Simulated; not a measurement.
# What PBE and CCSD(T) cost for C2HSi

C2HSi has 4 atoms, and is taken here with a charge of +1 and with spin multiplicity 3, which need not be its ground state. A run at the CCSD(T)/def2-QZVPP level (214 basis functions) needed 57 s, on one NVIDIA H100 GPU and 2 threads of an AMD EPYC 7R13 (Zen 3).

Neighbour distances: Si–C 1.69 Å, C–C 1.28 Å, Si–H 1.50 Å. Single points, run with an electronic-structure code.

| Method | Basis | Energy (hartree) | Correlation energy (hartree) | Wall time | Hardware | Notes |
| --- | --- | --- | --- | --- | --- | --- |
| BLYP | def2-QZVPP (214 functions) | −365.77717 | – | 14 s | 1 × NVIDIA H100 + 2 threads, AMD EPYC 7R13 (Zen 3) | unrestricted |
| PBE | def2-QZVPP (214 functions) | −365.53934 | – | 16 s | 1 × NVIDIA H100 + 2 threads, AMD EPYC 7R13 (Zen 3) | unrestricted |
| B97M-V | def2-QZVPP (214 functions) | −365.71194 | – | 8.5 s | 1 × NVIDIA H100 + 2 threads, AMD EPYC 7R13 (Zen 3) | unrestricted |
| r²SCAN | def2-QZVPP (214 functions) | −365.71507 | – | 4.3 s | 1 × NVIDIA H100 + 2 threads, AMD EPYC 7R13 (Zen 3) | unrestricted |
| HF | def2-QZVPP (214 functions) | −364.81054 | – | 28 s | 1 thread, AMD EPYC 7R13 (Zen 3) | unrestricted |
| B3LYP | def2-QZVPP (214 functions) | −365.80468 | – | 4.7 s | 1 × NVIDIA H100 + 2 threads, AMD EPYC 7R13 (Zen 3) | unrestricted |
| PBE0 | def2-QZVPP (214 functions) | −365.56110 | – | 6.0 s | 1 × NVIDIA H100 + 2 threads, AMD EPYC 7R13 (Zen 3) | unrestricted |
| ωB97M-V | def2-QZVPP (214 functions) | −365.72920 | – | 12 s | 1 × NVIDIA H100 + 2 threads, AMD EPYC 7R13 (Zen 3) | unrestricted |
| B2PLYP | def2-QZVPP (214 functions) | −365.60169 | – | 15 s | 1 × NVIDIA H100 + 2 threads, AMD EPYC 7R13 (Zen 3) | 7 frozen orbitals; unrestricted |
| RPA@PBE | cc-pVDZ (51 functions) | −365.20055 | −0.48559 | 3.7 s | 1 thread, Intel Xeon Platinum 8488C (Sapphire Rapids) | 7 frozen orbitals; unrestricted |
| SC-NEVPT2(10,10) | cc-pVDZ (51 functions) | −365.02247 | – | 28 s | 1 thread, Intel Xeon Platinum 8488C (Sapphire Rapids) | frozen core; restricted open-shell |
| CCSD(T) | def2-QZVPP (214 functions) | −365.17967 | −0.36913 | 57 s | 1 × NVIDIA H100 + 2 threads, AMD EPYC 7R13 (Zen 3) | 7 frozen orbitals; unrestricted |
| CCSDT(Q) | cc-pVDZ (51 functions) | −365.06908 | −0.30101 | 68 s | 1 thread, Intel Xeon Platinum 8488C (Sapphire Rapids) | 7 frozen orbitals; unrestricted |

No ratio to PBE/def2-QZVPP is drawn for the higher levels, because of different hardware or settings or searches for a lower state. ⟨S²⟩ of the unrestricted determinant reaches 2.72, against 2.00 for a pure spin state. The T1 diagnostic reaches 0.084, so coupled cluster is less dependable here than usual.

The CCSD(T)/def2-QZVPP run was launched with `dft run in.yaml --threads 2 --pin off --events-out ev --progress --plain --max-ram 24576MiB --backend cuda --devices 0, --max-vram 18GiB`.

Times are wall-clock times, each measured once on a host shared with other jobs, which makes it rough. Other jobs may have used the GPU too. The program was a development build of December 2026, and later builds may differ in speed. Unless noted, its times include a search for a lower state from other starts. The results hold for the settings shown, and need not be converged.
